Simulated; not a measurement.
# The cost of calculations on C6H6N2O

C6H6N2O (SMILES N#CC1=CCC(=O)NC1) has 15 atoms, and is taken here as neutral and with spin multiplicity 1. A run at the CCSD(T)/def2-SVP level (156 basis functions) took 65 s, on 4 threads of an Arm Neoverse V1.

Neighbour distances include: C–O 1.22 Å, C–N 1.16 to 1.45 Å, C–C 1.34 to 1.52 Å, N–H 1.02 Å. Single points, run with an electronic-structure code. Each run used 4 threads of an Arm Neoverse V1.

| Method | Basis | Energy (hartree) | Correlation energy (hartree) | Wall time | Notes |
| --- | --- | --- | --- | --- | --- |
| MP2 | def2-TZVPP (363 functions) | −416.17395 | −1.55796 | 14 s | 9 frozen orbitals |
| CCSD(T) | def2-SVP (156 functions) | −415.51520 | −1.37094 | 65 s | 9 frozen orbitals |

No ratio is drawn from the two times, since the runs differ in settings.

Another geometry was used too. Neighbour distances include: C–O 1.21 Å, C–N 1.15 to 1.44 Å, C–C 1.34 to 1.53 Å, N–H 1.01 Å. Single point, computed with an electronic-structure code. Settings: def2-SVP (156 functions); no search from other starts. r²SCAN-D4 took 2.5 s on 4 threads of an Arm Neoverse V1. Result: energy −416.41882 hartree.

The CCSD(T)/def2-SVP run was launched with `dft run input.yaml --threads 4 --pin off --max-ram 7830MiB --events-out events.jsonl --progress --plain --runs-dir runs`.

Times are wall-clock times, each measured once on a host shared with other jobs, which makes it rough. The times of the program are those of a development build of December 2026. Unless noted, its times include a search for a lower state from other starts. The results hold for the settings shown, and need not be converged.
